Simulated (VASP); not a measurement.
# CeCrO3 at 2 levels of theory: results, times and hardware

The system is a periodic cell of composition CeCrO3. A run at the r²SCAN level (5 atoms, 2×2×2 shifted k mesh) took 3.8 min in VASP, with 1 MPI rank on an AMD EPYC 7R13 (Zen 3). Every run below took under five minutes.

Cell: 5 atoms, space group P1, edges of 3.998, 3.849 and 3.823 Å, angles of 90.7°, 90.1° and 88.9°, 11.76 Å³ per atom. Single points with forces, stress and populations, computed with VASP 6.6.1. Settings: a 2×2×2 shifted k mesh; spin-polarised.

| Method | Basis | Gap (eV) | Pressure (GPa) | Largest force (eV/Å) | Net moment (μB) | Wall time | Hardware | Notes |
| --- | --- | --- | --- | --- | --- | --- | --- | --- |
| PBE | PAW (Ce, Cr_pv, O), 600 eV | 0.02 | 2.8 | 5.048 | 1.99 | 30 s | 1 MPI rank, Intel Xeon Platinum 8488C (Sapphire Rapids) | also fields on a grid |
| r²SCAN | PAW (Ce, Cr_pv, O), 800 eV | 0.87 | 1.4 | 5.597 | 1.98 | 3.8 min | 1 MPI rank, AMD EPYC 7R13 (Zen 3) |  |

No ratio is drawn from the two times, since the runs differ in hardware and settings. The forces show that the atoms are well away from equilibrium. The time of r²SCAN includes a first step with PBE, which took 64 s. A busy host probably lengthened the run of r²SCAN.

Each step of the r²SCAN run was launched with `mpirun -np 1 vasp_std > vasp.out`.

Each time is the wall time of a single run on a host shared with other jobs, which makes it rough. Gaps are read on the k mesh, which can miss the band edges. The 2×2×2 mesh is coarse, and a denser one would cost more. Some runs may not have reached the lowest state. The results hold for the settings shown, and need not be converged.
